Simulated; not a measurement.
# PdSn3 at 2 levels of theory: results, times and hardware

The system is a crystal of composition PdSn3. A relaxation of cell and atoms at the r²SCAN level (4 atoms, 12×12×12 k mesh) needed 97 s, on 1 thread of a virtual AMD Turin (Zen 5).

Starting cell: 4 atoms, space group Fm-3m, edges of 5.184 Å, angles of 60°, 24.63 Å³ per atom. Relaxations of cell and atoms, run with an electronic-structure code. Settings: a 12×12×12 k mesh; no spin polarisation.

| Method | Basis | Relaxed volume (Å³/atom) | Gap (eV) | Wall time | Hardware |
| --- | --- | --- | --- | --- | --- |
| PBE | PAW, 420 eV | 23.71 | none | 76 s | 1 thread, Arm Neoverse V1 |
| r²SCAN | PAW, 500 eV | 23.13 | none | 97 s | 1 thread, virtual AMD Turin (Zen 5) |

No cost ratio is given, since the runs differ in hardware and settings.

The r²SCAN run was launched with `dft run input.yaml --threads 1 --pin off --max-ram 3072MiB --backend cpu --events-out ev --progress --plain --runs-dir out`.

Times are wall-clock times, each measured once on a host shared with other jobs, which makes it rough. The times of the program are those of a development build of December 2026. Results belong to these settings; their convergence is not shown here.
